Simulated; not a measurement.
Timings for GeSb2: PBE, CCSD(T) and more

GeSb2 has 3 atoms, and is taken here as neutral and with spin multiplicity 1. A run at the CCSD(T)/def2-TZVPP level (148 basis functions) needed 12 s, on 2 threads of an Arm Neoverse V2, building on an earlier run. Every run below took under a minute.

Neighbour distances: Sb–Sb 2.69 Å, Ge–Sb 2.64 Å. Single points, run with an electronic-structure code. Settings: no search from other starts; core potential; started from an earlier run. Each run used 2 threads of an Arm Neoverse V2.

Method      Basis                       Energy (hartree)  Correlation energy (hartree)  HOMO–LUMO gap (eV)  Dipole (D)  Wall time  Notes
LDA         def2-TZVP (148 functions)   −2553.70359       –                             1.34                –           0.95 s
PBE-D4      def2-TZVP (148 functions)   −2557.26389       –                             1.38                0.18        2.0 s      also forces
r²SCAN-D4   def2-TZVP (148 functions)   −2557.74665       –                             1.58                –           3.5 s
HF          def2-TZVP (148 functions)   −2553.93311       –                             7.26                –           2.5 s
HSE06-D4    def2-TZVP (148 functions)   −2557.32440       –                             2.14                –           2.9 s
PBE0-D4     def2-TZVP (148 functions)   −2557.32607       –                             2.87                –           2.8 s
r²SCANh-D4  def2-TZVP (148 functions)   −2557.71253       –                             2.14                –           4.3 s
B2PLYP      def2-TZVP (148 functions)   −2556.78973       –                             –                   –           5.5 s      17 frozen orbitals
MP2         def2-TZVP (148 functions)   −2554.84559       −0.91246                      –                   –           2.9 s      17 frozen orbitals
RPA@PBE     def2-TZVP (148 functions)   −2555.11570       −1.23314                      –                   –           4.5 s      17 frozen orbitals
CCSD(T)     def2-TZVPP (148 functions)  −2554.84843       −0.91529                      –                   –           12 s       17 frozen orbitals

No ratio to PBE-D4/def2-TZVP is drawn for the higher levels, since the runs differ in settings.

The CCSD(T)/def2-TZVPP run was launched with:
    dft run in.yaml --threads 2 --pin off --events-out ev --progress --plain --max-ram 4352MiB

Times are wall-clock times, each measured once on a shared host, where other jobs can slow it. The times of the program are those of a development build of December 2026. The results hold for the settings shown, and need not be converged.
